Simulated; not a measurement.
# Tl2F at 10 levels of theory: results, times and hardware

Tl2F has 3 atoms, and is taken here as neutral and with spin multiplicity 4, which need not be its ground state. A run at the CCSD(T)/def2-TZVPP level (131 basis functions) needed 26 s, on 4 threads of an Arm Neoverse V2, building on an earlier run. Every run below took under a minute.

Neighbour distances: Tl–Tl 2.83 Å, Tl–F 2.31 Å. Single points, computed with an electronic-structure code. Settings: unrestricted; no search from other starts; core potential; started from an earlier run. Each run used 4 threads of an Arm Neoverse V2.

| Method | Basis | Energy (hartree) | Correlation energy (hartree) | Wall time | Notes |
| --- | --- | --- | --- | --- | --- |
| PBE-D4 | def2-TZVP (131 functions) | −444.82822 | – | 1.6 s |  |
| B97M-V | def2-TZVP (131 functions) | −444.79679 | – | 5.5 s |  |
| r²SCAN-D4 | def2-TZVP (131 functions) | −444.96758 | – | 3.8 s |  |
| B3LYP-D4 | def2-TZVP (131 functions) | −444.96904 | – | 2.2 s |  |
| HSE06-D4 | def2-TZVP (131 functions) | −444.73787 | – | 2.2 s |  |
| PBE0-D4 | def2-TZVP (131 functions) | −444.74258 | – | 2.9 s |  |
| B2PLYP | def2-TZVP (131 functions) | −444.33043 | – | 8.0 s | 9 frozen orbitals |
| MP2 | def2-TZVP (131 functions) | −443.38186 | −0.94250 | 2.0 s | 9 frozen orbitals |
| RPA@PBE | def2-TZVP (131 functions) | −443.65337 | −1.28756 | 3.0 s | 9 frozen orbitals |
| CCSD(T) | def2-TZVPP (131 functions) | −443.36712 | −0.92776 | 26 s | 9 frozen orbitals |

No ratio to PBE-D4/def2-TZVP is drawn for the higher levels, because of different settings or a start from an earlier run.

The CCSD(T)/def2-TZVPP run was launched with `dft run in.yaml --threads 4 --pin off --events-out ev --progress --plain --max-ram 3916MiB`.

Times are wall-clock times, each measured once on a host shared with other jobs, which makes it rough. The program was a development build of December 2026, and later builds may differ in speed. The results hold for the settings shown, and need not be converged.
